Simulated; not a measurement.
# How long does CCSD(T) take for NbH4O4F?

NbH4O4F (SMILES [OH][Nb]([OH])([OH])([OH])[F]) has 10 atoms, and is taken here as neutral and with spin multiplicity 1. A run at the CCSD(T)/def2-TZVPP level (267 basis functions) took 12 min, on 4 threads of an Arm Neoverse V2.

Neighbour distances: Nb–F 1.89 Å, Nb–O 1.89 to 1.93 Å, O–H 0.96 Å. Single points, computed with an electronic-structure code. Settings: core potential. Each run used 4 threads of an Arm Neoverse V2.

| Method | Basis | Energy (hartree) | Correlation energy (hartree) | HOMO–LUMO gap (eV) | Dipole (D) | Wall time | Notes |
| --- | --- | --- | --- | --- | --- | --- | --- |
| LDA | def2-TZVPP (267 functions) | −457.71250 | – | 4.64 | – | 1.7 s |  |
| revPBE-D4 | def2-TZVPP (267 functions) | −460.52902 | – | 4.65 | – | 3.1 s |  |
| B97M-V | def2-TZVPP (267 functions) | −460.47269 | – | 5.23 | – | 12 s |  |
| r²SCAN-D4 | def2-TZVPP (267 functions) | −460.45041 | – | 5.14 | 3.03 | 7.0 s | also forces |
| HSE06-D4 | def2-TZVPP (267 functions) | −460.14245 | – | 6.35 | – | 4.7 s |  |
| PBE0-D4 | def2-TZVPP (267 functions) | −460.16100 | – | 7.14 | – | 4.4 s |  |
| r²SCAN0-D4 | def2-TZVPP (267 functions) | −460.32312 | – | 7.51 | – | 7.5 s |  |
| B2PLYP | def2-TZVPP (267 functions) | −460.26373 | – | – | – | 9.0 s | 5 frozen orbitals |
| MP2 | def2-QZVPP (486 functions) | −459.88773 | −1.84215 | – | – | 29 s | 5 frozen orbitals |
| RPA@PBE | def2-TZVPP (267 functions) | −460.42006 | −2.51197 | – | – | 10 s | 5 frozen orbitals |
| CCSD(T) | def2-TZVPP (267 functions) | −459.76605 | −1.74405 | – | – | 12 min | 5 frozen orbitals |

At the same numerical settings on the same kind of machine, B2PLYP/def2-TZVPP took about 5.3 times as long as LDA/def2-TZVPP, RPA@PBE/def2-TZVPP about 5.9 times and CCSD(T)/def2-TZVPP about 430 times. No ratio to LDA/def2-TZVPP is drawn for r²SCAN-D4/def2-TZVPP or MP2/def2-QZVPP, since the runs differ in settings.

The CCSD(T)/def2-TZVPP run was launched with `dft run in.yaml --threads 4 --pin off --events-out ev --progress --plain --max-ram 11315MiB`.

Each time is the wall time of a single run on a shared host, where other jobs can slow it. The program was a development build of December 2026, and later builds may differ in speed. Unless noted, its times include a search for a lower state from other starts. The results hold for the settings shown, and need not be converged.
